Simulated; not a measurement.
Li11 at 8 levels of theory: results, times and hardware

Li11 has 11 atoms, and is taken here as neutral and with spin multiplicity 2. A run at the RPA@PBE/def2-TZVP level (154 basis functions) finished in 8.5 s, on 4 threads of an Arm Neoverse V2, building on an earlier run. Every run below took under a minute.

Neighbour distances: Li–Li 2.59 to 3.15 Å. Single points, run with an electronic-structure code. Settings: def2-TZVP (154 functions); unrestricted; no search from other starts; started from an earlier run. Hardware for each run: 4 threads of an Arm Neoverse V2.

Method    Energy (hartree)  Correlation energy (hartree)  Wall time  Notes
PBE       −82.48207         –                             9.0 s
r²SCAN    −82.66564         –                             23 s
HF        −81.91612         –                             4.1 s
LC-ωPBE   −82.55438         –                             18 s
r²SCAN0   −82.65790         –                             22 s
ωB97X-V   −82.64092         –                             47 s
PBE-QIDH  −82.53312         –                             10 s       no frozen orbitals
RPA@PBE   −82.91950         −1.04662                      8.5 s      no frozen orbitals

No ratio to PBE is drawn for the higher levels, because of a start from an earlier run. ⟨S²⟩ of the unrestricted determinant reaches 2.08, against 0.75 for a pure spin state.

The RPA@PBE run was launched with:
    dft run in.yaml --threads 4 --pin off --events-out ev --progress --plain --max-ram 3916MiB

Times are wall-clock times, each measured once on a host shared with other jobs, which makes it rough. The program was a development build of December 2026, and later builds may differ in speed. The results hold for the settings shown, and need not be converged.
